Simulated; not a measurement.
# How long does HSE06 take for Li8BrCl7?

The system is a periodic cell of composition Li8BrCl7. A run at the HSE06 level (64 atoms, 1×1×1 shifted k mesh) took 20 s, on one NVIDIA GB300 GPU and 8 threads of an Arm Neoverse V2. Every run below took under a minute.

Cell: 64 atoms, edges of 10.224 Å, angles of 90°, 16.70 Å³ per atom. Single point with forces, populations and analysis of states, run with an electronic-structure code. Settings: plane waves to 420 eV with PAW; a 1×1×1 shifted k mesh; no spin polarisation; symmetry off. HSE06 took 20 s on one NVIDIA GB300 GPU and 8 threads of an Arm Neoverse V2. Result: gap 7.94 eV, largest force 0.013 eV/Å.

Starting cell: 64 atoms, space group P1, edges of 10.215 Å, angles of 90°, 16.66 Å³ per atom. Relaxation of the atoms and part of the cell, run with an electronic-structure code. Further output: populations. Settings: plane waves to 420 eV with PAW; a 1×1×1 shifted k mesh; no spin polarisation; symmetry off. PBEsol took 5.4 s on one NVIDIA GB300 GPU and 8 threads of an Arm Neoverse V2. Result: relaxed volume 16.70 Å³/atom, gap 6.42 eV.

The HSE06 run was launched with `dft run in.yaml --threads 8 --pin off --max-ram 118750MiB --runs-dir r --events-out ev --progress --plain --backend cuda --devices 0,`.

Times are wall-clock times, each measured once on a host shared with other jobs, which makes it rough. Other jobs may have used the GPU too. The times of the program are those of a development build of December 2026. Gaps are read on the k mesh, which can miss the band edges. The results hold for the settings shown, and need not be converged.
